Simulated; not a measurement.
# What LDA and CCSD(T) cost for C2H5AlO2S

C2H5AlO2S has 11 atoms, and is taken here as neutral and with spin multiplicity 1. A run at the CCSD(T)/def2-TZVPP level (278 basis functions) needed 4.1 min, on 4 threads of an Arm Neoverse V1. Every run below took under five minutes.

Neighbour distances include: Al–S 2.80 Å, C–S 1.82 to 1.85 Å, Al–O 1.68 to 1.71 Å, Al–C 1.94 Å. Single points, computed with an electronic-structure code. Each run used 4 threads of an Arm Neoverse V1.

| Method | Basis | Energy (hartree) | Correlation energy (hartree) | HOMO–LUMO gap (eV) | Dipole (D) | Wall time | Notes |
| --- | --- | --- | --- | --- | --- | --- | --- |
| LDA | def2-TZVPP (278 functions) | −866.30160 | – | 3.80 | – | 1.6 s |  |
| BLYP-D4 | def2-TZVPP (278 functions) | −870.47741 | – | 3.78 | – | 2.7 s |  |
| B97M-V | def2-TZVPP (278 functions) | −870.31209 | – | 4.32 | – | 12 s |  |
| r²SCAN-D4 | def2-TZVPP (278 functions) | −870.34882 | – | 4.52 | 1.48 | 6.5 s | also forces |
| HF | cc-pVTZ (258 functions) | −868.03882 | – | – | 1.49 | 3.9 s | also forces |
| BHLYP-D4 | def2-TZVPP (278 functions) | −870.40576 | – | 7.76 | – | 4.4 s |  |
| HSE06-D4 | def2-TZVPP (278 functions) | −869.99333 | – | 5.17 | – | 4.4 s |  |
| PBE0-D4 | def2-TZVPP (278 functions) | −870.01834 | – | 5.94 | – | 4.0 s |  |
| B2PLYP | def2-TZVPP (278 functions) | −870.10929 | – | – | – | 7.5 s | 14 frozen orbitals |
| MP2 | def2-QZVPP (518 functions) | −869.21463 | −1.14126 | – | – | 28 s | 14 frozen orbitals |
| RPA@PBE | def2-TZVPP (278 functions) | −869.65556 | −1.68379 | – | – | 10 s | 14 frozen orbitals |
| CCSD(T) | def2-TZVPP (278 functions) | −869.18312 | −1.13914 | – | – | 4.1 min | 14 frozen orbitals |

With matching settings and hardware, B2PLYP/def2-TZVPP took about 4.8 times as long as LDA/def2-TZVPP, RPA@PBE/def2-TZVPP about 6.5 times and CCSD(T)/def2-TZVPP about 160 times. No ratio to LDA/def2-TZVPP is drawn for r²SCAN-D4/def2-TZVPP or MP2/def2-QZVPP, since the runs differ in settings.

The CCSD(T)/def2-TZVPP run was launched with `dft run in.yaml --threads 4 --pin off --events-out ev --progress --plain --max-ram 10444MiB`.

Each time is the wall time of a single run on a host shared with other jobs, which makes it rough. The times of the program are those of a development build of December 2026. Unless noted, its times include a search for a lower state from other starts. Results belong to these settings; their convergence is not shown here.
